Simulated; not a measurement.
The cost of calculations on C6H5ClSi

C6H5ClSi (SMILES C#CC1=C(Cl)[SiH2]C=C1) has 13 atoms, and is taken here as neutral and with spin multiplicity 1. A run at the r²SCAN-D4/def2-SVP level (145 basis functions) finished in 4.5 s, on 2 threads of an Arm Neoverse V2. Every run below took under ten seconds.

Neighbour distances include: C–Cl 1.72 Å, Si–C 1.88 to 1.90 Å, C–C 1.20 to 1.46 Å, Si–H 1.46 Å. Single points, computed with an electronic-structure code. Each one ran with 2 threads of an Arm Neoverse V2.

Method     Basis                     Energy (hartree)  HOMO–LUMO gap (eV)  Wall time  Notes
r²SCAN-D4  def2-SVP (145 functions)  −980.63061        2.88                4.5 s      no search from other starts
HF         STO-3G (53 functions)     −967.39331        –                   0.36 s

No ratio is drawn from the two times, since the runs differ in settings.

The r²SCAN-D4/def2-SVP run was launched with:
    dft run input.yaml --threads 2 --pin off --max-ram 5220MiB --events-out events.jsonl --progress --plain --runs-dir runs

Each time is the wall time of a single run on a host shared with other jobs, which makes it rough. The times of the program are those of a development build of December 2026. Unless noted, its times include a search for a lower state from other starts. Results belong to these settings; their convergence is not shown here.
